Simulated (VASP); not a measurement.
# CdBiSe2I at 2 levels of theory: results, times and hardware

The system is a periodic cell of composition CdBiSe2I. A run at the r²SCAN level (10 atoms, 5×3×2 shifted k mesh) needed 13 min in VASP, with 1 MPI rank on an Intel Xeon.

Cell: 10 atoms, space group P1, edges of 4.213, 7.340 and 10.047 Å, angles of 89.2°, 90.1° and 107.1°, 29.69 Å³ per atom. Single points with forces and stress, run with VASP 6.6.1. Settings: a 5×3×2 shifted k mesh; no spin polarisation. Each run used 1 MPI rank on an Intel Xeon.

| Method | Basis | Gap (eV) | Pressure (GPa) | Largest force (eV/Å) | Wall time |
| --- | --- | --- | --- | --- | --- |
| RPBE | PAW (Bi_d, Cd, I, Se), 500 eV | 0.56 | 5.2 | 7.750 | 4.1 min |
| r²SCAN | PAW (Bi_d, Cd, I, Se), 550 eV | 0.73 | 2.4 | 7.684 | 13 min |

No ratio is drawn from the two times, since the runs differ in settings. The forces show that the atoms are well away from equilibrium. The time of r²SCAN includes a first step with PBE, which took 4.1 min.

Each step of the r²SCAN run was launched with `mpirun -np 1 vasp_std > vasp.out`.

Each time is the wall time of a single run on a shared host, where other jobs can slow it. Gaps are read on the k mesh, which can miss the band edges. The results hold for the settings shown, and need not be converged.
